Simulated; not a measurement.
# Timings for C3H6Au: PBE0, CCSD(T) and more

C3H6Au has 10 atoms, and is taken here with a charge of +1 and with spin multiplicity 1. A run at the CCSD(T)/def2-SVP level (104 basis functions) took 13 s, on 2 threads of an Intel Xeon at 2.7 GHz. Every run below took under a minute.

Neighbour distances: Au–C 2.13 to 2.25 Å, C–C 1.41 to 1.48 Å, C–H 1.10 to 1.11 Å. Single points, computed with an electronic-structure code. Settings: core potential. Each one ran with 2 threads of an Intel Xeon at 2.7 GHz.
- PBE0 (def2-TZVPD, 208 functions; also forces): 6.9 s; energy −253.27368 hartree, HOMO–LUMO gap 5.35 eV
- MP2 (def2-TZVPP, 233 functions; 3 frozen orbitals): 6.0 s; energy −252.78855 hartree, correlation energy −1.10697 hartree
- CCSD(T) (def2-SVP, 104 functions; 3 frozen orbitals): 13 s; energy −252.33745 hartree, correlation energy −0.79461 hartree

No ratio to PBE0/def2-TZVPD is drawn for MP2/def2-TZVPP or CCSD(T)/def2-SVP, since the runs differ in settings.

The CCSD(T)/def2-SVP run was launched with `dft run input.yaml --threads 2 --pin off --max-ram 4350MiB --events-out events.jsonl --progress --plain --runs-dir runs`.

Each time is the wall time of a single run on a shared host, where other jobs can slow it. The times of the program are those of a development build of December 2026. Unless noted, its times include a search for a lower state from other starts. Results belong to these settings; their convergence is not shown here.
